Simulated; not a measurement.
# What PBE and PBE0 cost for C10H15In

C10H15In has 26 atoms, and is taken here with a charge of +1 and with spin multiplicity 2. A run at the PBE0-D4/def2-TZVP level (450 basis functions) finished in 3.3 s, on one NVIDIA H100 GPU and 2 threads of an AMD EPYC 7R13 (Zen 3), building on an earlier run. Every run below took under ten seconds.

Neighbour distances: C–C 1.41 to 1.50 Å, C–H 1.11 to 1.12 Å. No bond of normal length joins In and C10H15, which come within 2.88 Å. Single points, run with an electronic-structure code. Settings: def2-TZVP (450 functions); unrestricted; no search from other starts; density fitting; core potential; started from an earlier run. Each one ran with one NVIDIA H100 GPU and 2 threads of an AMD EPYC 7R13 (Zen 3).

| Method | Energy (hartree) | Wall time |
| --- | --- | --- |
| PBE-D4 | −579.66182 | 2.7 s |
| PBE0-D4 | −579.70883 | 3.3 s |

No ratio is drawn from the two times, because of a start from an earlier run.

The PBE0-D4 run was launched with `dft run in.yaml --threads 2 --pin off --events-out ev --progress --plain --max-ram 22528MiB --backend cuda --devices 0, --max-vram 18GiB`.

Each time is the wall time of a single run on a host shared with other jobs, which makes it rough. Other jobs may have used the GPU too. The program was a development build of December 2026, and later builds may differ in speed. The results hold for the settings shown, and need not be converged.
